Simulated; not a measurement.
# CH3CuN2: results and run times by method

CH3CuN2 has 7 atoms, and is taken here as neutral and with spin multiplicity 1. A run at the CCSD(T)/def2-TZVPP level (199 basis functions) needed 51 s, on 4 threads of an Arm Neoverse V2, building on an earlier run.

Neighbour distances: Cu–N 1.94 Å, Cu–C 1.82 Å, C–N 1.17 Å, N–H 1.02 Å. Single points, run with an electronic-structure code. Settings: no search from other starts. Hardware for each run: 4 threads of an Arm Neoverse V2.

| Method | Basis | Energy (hartree) | Correlation energy (hartree) | HOMO–LUMO gap (eV) | Wall time | Notes |
| --- | --- | --- | --- | --- | --- | --- |
| BLYP-D4 | def2-TZVP (156 functions) | −1790.11204 | – | 3.87 | 1.2 s | started from an earlier run |
| revPBE-D4 | def2-TZVP (156 functions) | −1789.91472 | – | 3.90 | 1.1 s | started from an earlier run |
| r²SCAN-D4 | def2-TZVP (156 functions) | −1789.94477 | – | 4.66 | 2.2 s | started from an earlier run |
| HF | STO-3G (36 functions) | −1766.78425 | – | 7.12 | 0.30 s |  |
| B3LYP-D4 | def2-TZVP (156 functions) | −1790.10002 | – | 5.62 | 1.6 s | started from an earlier run |
| PBE0-D4 | def2-TZVP (156 functions) | −1789.61781 | – | 6.14 | 1.4 s | started from an earlier run |
| ωB97M-V | def2-TZVP (156 functions) | −1789.89713 | – | 9.93 | 4.7 s | started from an earlier run |
| MP2 | def2-TZVP (156 functions) | −1788.55680 | −1.02179 | – | 1.1 s | 12 frozen orbitals; started from an earlier run |
| RPA@PBE | def2-TZVP (156 functions) | −1788.88117 | −1.41908 | – | 2.2 s | 12 frozen orbitals; started from an earlier run |
| CCSD(T) | def2-TZVPP (199 functions) | −1788.62740 | −1.08936 | – | 51 s | 12 frozen orbitals; started from an earlier run |

No ratio to BLYP-D4/def2-TZVP is drawn for the higher levels, because of different settings or a start from an earlier run.

The CCSD(T)/def2-TZVPP run was launched with `dft run in.yaml --threads 4 --pin off --events-out ev --progress --plain --max-ram 3916MiB`.

Times are wall-clock times, each measured once on a host shared with other jobs, which makes it rough. The times of the program are those of a development build of December 2026. Results belong to these settings; their convergence is not shown here.
